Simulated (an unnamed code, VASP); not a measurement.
# The cost of calculations on NaH

The system is a crystal of composition NaH. A run at the r²SCAN+rVV10 level (8 atoms, 12×12×4 k mesh) finished in 14 min in VASP, with 1 MPI rank on an Intel Xeon Platinum 8259CL (Cascade Lake).

Starting cell: 8 atoms, space group P6_3mc, edges of 3.030, 3.030 and 9.897 Å, angles of 90°, 90° and 120°, 9.84 Å³ per atom. Relaxation of cell and atoms, run with the unnamed code. Further output: fields on a grid. Settings: plane waves to 420 eV with PAW; a 9×9×2 k mesh; no spin polarisation; PBEsol. Result: relaxed volume 17.31 Å³/atom, gap 3.56 eV.

Another cell: 8 atoms, space group P6_3mc, edges of 3.695, 3.695 and 11.708 Å, angles of 90°, 90° and 120°, 17.31 Å³ per atom. Single point with forces and stress, run with VASP 6.6.1. Settings: plane waves to 520 eV with PAW (H, Na_pv); a 12×12×4 k mesh; no spin polarisation. r²SCAN+rVV10 took 14 min with 1 MPI rank on an Intel Xeon Platinum 8259CL (Cascade Lake). Result: gap 4.14 eV, pressure −0.2 GPa, largest force 0.006 eV/Å.

The time of r²SCAN+rVV10 includes a first step with PBE, which took 2.1 min.

Each step of the r²SCAN+rVV10 run was launched with `mpirun -np 1 vasp_std > vasp.out`.

Each time is the wall time of a single run on a host shared with other jobs, which makes it rough. Gaps are read on the k mesh, which can miss the band edges. Results belong to these settings; their convergence is not shown here.
